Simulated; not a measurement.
# The cost of calculations on LiAl15N15

The system is a supercell of composition LiAl15N15 with a charge of −1 per cell. A run at the HSE06 level (31 atoms, 1×1×1 shifted k mesh) took 4.8 s, on one NVIDIA H100 GPU and 2 threads of an AMD EPYC 7R13 (Zen 3), building on an earlier run. Every run below took under ten seconds.

Cell: 31 atoms, edges of 6.260, 6.260 and 10.036 Å, angles of 90°, 90° and 120°, 10.99 Å³ per atom. Single points with forces, computed with an electronic-structure code. Settings: a 1×1×1 shifted k mesh; no spin polarisation. Each run used one NVIDIA H100 GPU and 2 threads of an AMD EPYC 7R13 (Zen 3).

| Method | Basis | Gap (eV) | Largest force (eV/Å) | Wall time | Notes |
| --- | --- | --- | --- | --- | --- |
| PBE | PAW, 550 eV | 2.80 | 0.020 | 5.3 s |  |
| r²SCAN | PAW, 500 eV | 3.21 | 0.232 | 5.8 s |  |
| HSE06 | PAW, 420 eV | 3.83 | 0.263 | 4.8 s | started from an earlier run; also populations and analysis of states |

No ratio to PBE is drawn for r²SCAN or HSE06, since the runs differ in settings.

Times are wall-clock times, each measured once on a shared host, where other jobs can slow it. Other jobs may have used the GPU too. The times of the program are those of a development build of December 2026. Gaps lie between the cell's highest filled and lowest empty level on the k mesh. The 1×1×1 mesh is coarse, and a denser one would cost more. The results hold for the settings shown, and need not be converged.
